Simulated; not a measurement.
# Timings for Cu31BO16: PBEsol and HSE06

The system is a supercell of composition Cu31BO16. A run at the HSE06 level (48 atoms, 1×1×1 shifted k mesh) finished in 17 s, on one NVIDIA GB200 GPU and 8 threads of an Arm Neoverse V2.

Cell: 48 atoms, edges of 8.445 Å, angles of 90°, 12.55 Å³ per atom. Single point with forces, populations and analysis of states, run with an electronic-structure code. Settings: plane waves to 420 eV with PAW; a 1×1×1 shifted k mesh; no spin polarisation; symmetry off. HSE06 took 17 s on one NVIDIA GB200 GPU and 8 threads of an Arm Neoverse V2. Result: gap 1.83 eV, largest force 0.351 eV/Å.

At one k point in this cell, the results of HSE06 may be off.

Starting cell: 48 atoms, edges of 8.445 Å, angles of 90°, 12.55 Å³ per atom. Its atoms' positions may differ from those above. Relaxation of the atoms, run with an electronic-structure code. Further output: populations. Settings: plane waves to 420 eV with PAW; a 1×1×1 shifted k mesh; no spin polarisation; symmetry off. PBEsol took 12 s on one NVIDIA GB200 GPU and 8 threads of an Arm Neoverse V2. Result: gap 0.79 eV.

The HSE06 run was launched with `dft run in.yaml --threads 8 --pin off --max-ram 118750MiB --runs-dir r --events-out ev --progress --plain --backend cuda --devices 0, --max-vram 170GiB`.

Times are wall-clock times, each measured once on a shared host, where other jobs can slow it. Other jobs may have used the GPU too. The times of the program are those of a development build of December 2026. Gaps lie between the cell's highest filled and lowest empty level on the k mesh. The 1×1×1 mesh is coarse, and a denser one would cost more. The results hold for the settings shown, and need not be converged.
